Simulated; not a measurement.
# Timings for CH5BF2O: PBE, CCSD(T) and more

CH5BF2O has 10 atoms, and is taken here as neutral and with spin multiplicity 1. A run at the CCSD(T)/def2-TZVPP level (225 basis functions) finished in 3.1 min, on 4 threads of an Arm Neoverse N1. Every run below took under five minutes.

Neighbour distances: B–F 1.35 Å, B–C 1.56 Å, O–H 0.96 Å, C–H 1.09 to 1.10 Å. No bond of normal length joins CH3BF2 and H2O, which come within 2.07 Å. The geometry need not be a minimum. Single points, computed with an electronic-structure code. Each one ran with 4 threads of an Arm Neoverse N1.

| Method | Basis | Energy (hartree) | Correlation energy (hartree) | HOMO–LUMO gap (eV) | Wall time | Notes |
| --- | --- | --- | --- | --- | --- | --- |
| LDA | def2-TZVPP (225 functions) | −338.68910 | – | – | 1.4 s |  |
| PBE-D4 | def2-TZVPP (225 functions) | −340.80144 | – | – | 2.3 s |  |
| B97M-V | def2-TZVPP (225 functions) | −341.08701 | – | – | 9.5 s |  |
| r²SCAN-D4 | def2-TZVPP (225 functions) | −341.01099 | – | – | 4.3 s |  |
| HF | STO-3G (30 functions) | −334.71403 | – | – | 0.15 s |  |
| B3LYP-D4 | def2-TZVPP (225 functions) | −341.18891 | – | – | 3.1 s |  |
| PBE0-D4 | def2-TZVPP (225 functions) | −340.81609 | – | 9.53 | 3.2 s |  |
| ωB97M-V | def2-TZVPP (225 functions) | −341.06158 | – | – | 9.5 s |  |
| B2PLYP | def2-TZVPP (225 functions) | −340.95440 | – | – | 6.0 s | 5 frozen orbitals |
| MP2 | def2-QZVPP (435 functions) | −340.63975 | −1.12414 | – | 24 s | 5 frozen orbitals |
| RPA@PBE | def2-TZVPP (225 functions) | −341.05427 | −1.60948 | – | 6.0 s | 5 frozen orbitals |
| CCSD(T) | def2-TZVPP (225 functions) | −340.59364 | −1.09323 | – | 3.1 min | 5 frozen orbitals |

On like hardware and at like settings, B2PLYP/def2-TZVPP took about 2.6 times as long as PBE-D4/def2-TZVPP, RPA@PBE/def2-TZVPP about 2.6 times and CCSD(T)/def2-TZVPP about 81 times. No ratio to PBE-D4/def2-TZVPP is drawn for MP2/def2-QZVPP, since the runs differ in settings.

The CCSD(T)/def2-TZVPP run was launched with `dft run in.yaml --threads 4 --pin off --events-out ev --progress --plain --max-ram 9574MiB`.

Each time is the wall time of a single run on a host shared with other jobs, which makes it rough. The times of the program are those of a development build of December 2026. Unless noted, its times include a search for a lower state from other starts. Results belong to these settings; their convergence is not shown here.
